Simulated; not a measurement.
How long does CCSD(T) take for CH3OSi2?

CH3OSi2 has 7 atoms, and is taken here with a charge of −1 and with spin multiplicity 1. A run at the CCSD(T)/def2-TZVPPD level (224 basis functions) finished in 48 s, on 2 threads of an Intel Xeon 6975P-C (Granite Rapids). Every run below took under a minute.

Neighbour distances include: Si–Si 2.30 Å, Si–O 1.54 Å, Si–C 1.73 Å, Si–H 1.50 to 1.52 Å. Single points, computed with an electronic-structure code. Settings: def2-TZVPPD (224 functions). Each run used 2 threads of an Intel Xeon 6975P-C (Granite Rapids).

Method     Energy (hartree)  Correlation energy (hartree)  HOMO–LUMO gap (eV)  Wall time  Notes
PBE-D4     −693.72479        –                             –                   2.8 s
r²SCAN-D4  −694.02673        –                             –                   3.7 s
B3LYP-D4   −694.19377        –                             –                   3.2 s
PBE0-D4    −693.76353        –                             2.97                3.3 s
ωB97M-V    −694.05011        –                             –                   9.0 s
CCSD(T)    −693.02996        −0.71517                      –                   48 s       12 frozen orbitals

On like hardware and at like settings, r²SCAN-D4 took about 1.3 times as long as PBE-D4, ωB97M-V about 3.2 times and CCSD(T) about 17 times.

The CCSD(T) run was launched with:
    dft run in.yaml --threads 2 --pin off --events-out ev --progress --plain --max-ram 4352MiB

Times are wall-clock times, each measured once on a host shared with other jobs, which makes it rough. The times of the program are those of a development build of December 2026. Unless noted, its times include a search for a lower state from other starts. Results belong to these settings; their convergence is not shown here.
